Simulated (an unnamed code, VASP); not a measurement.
# How long does r²SCAN take for Ti5Pt5?

The system is an interface cell of composition Ti5Pt5. A relaxation of the atoms and part of the cell at the r²SCAN level (10 atoms, 12×12×2 k mesh) took 8.4 min in the unnamed code, on 2 threads of an Intel Xeon Platinum 8375C (Ice Lake).

Cell: 10 atoms, edges of 2.868, 2.868 and 27.874 Å, angles of 59°, 59° and 90°. Single point with forces and stress, computed with VASP 6.6.1. Settings: plane waves to 400 eV with PAW (Pt, Ti_sv); a 12×12×2 k mesh; no spin polarisation; PBEsol. Result: no gap, largest force 0.007 eV/Å.

Another structure of this composition, at the start: 10 atoms, edges of 2.786, 2.786 and 28.643 Å, angles of 60.9°, 60.9° and 90°. Relaxation of the atoms and part of the cell, computed with the unnamed code. Further output: populations. Settings: plane waves to 500 eV with PAW; a 12×12×2 k mesh; no spin polarisation. r²SCAN took 8.4 min on 2 threads of an Intel Xeon Platinum 8375C (Ice Lake). Result: no gap.

The r²SCAN run was launched with `dft run input.yaml --threads 2 --pin off --max-ram 5120MiB --backend cpu --events-out ev --progress --plain --runs-dir out`.

Times are wall-clock times, each measured once on a shared host, where other jobs can slow it. The unnamed code was a development build of December 2026, and later builds may differ in speed. Results belong to these settings; their convergence is not shown here.
